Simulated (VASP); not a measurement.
# What PBEsol and r²SCAN cost for W2P

The system is a crystal of composition W2P. A run at the r²SCAN level (3 atoms, 10×10×10 k mesh) needed 3.3 min in VASP, with 1 MPI rank on an Intel Xeon Platinum 8481C (Sapphire Rapids).

Cell: 3 atoms, space group Fm-3m, edges of 3.987 Å, angles of 60°, 14.94 Å³ per atom. Single points, computed with VASP 6.6.1. Settings: a 10×10×10 k mesh.

| Method | Basis | Gap (eV) | Pressure (GPa) | Wall time | Hardware | Notes |
| --- | --- | --- | --- | --- | --- | --- |
| PBEsol | PAW (P, W_sv), 500 eV | none | 11.0 | 38 min | 1 MPI rank, Intel Xeon (Emerald Rapids) | noncollinear spin; also populations |
| r²SCAN | PAW (P, W_sv), 550 eV | none | 14.0 | 3.3 min | 1 MPI rank, Intel Xeon Platinum 8481C (Sapphire Rapids) | no spin polarisation |

No ratio is drawn from the two times, since the runs differ in hardware and settings. The time of r²SCAN includes a first step with PBE, which took 41 s.

Each step of the r²SCAN run was launched with `mpirun -np 1 vasp_std > vasp.out`.

Each time is the wall time of a single run on a shared host, where other jobs can slow it. The results hold for the settings shown, and need not be converged.
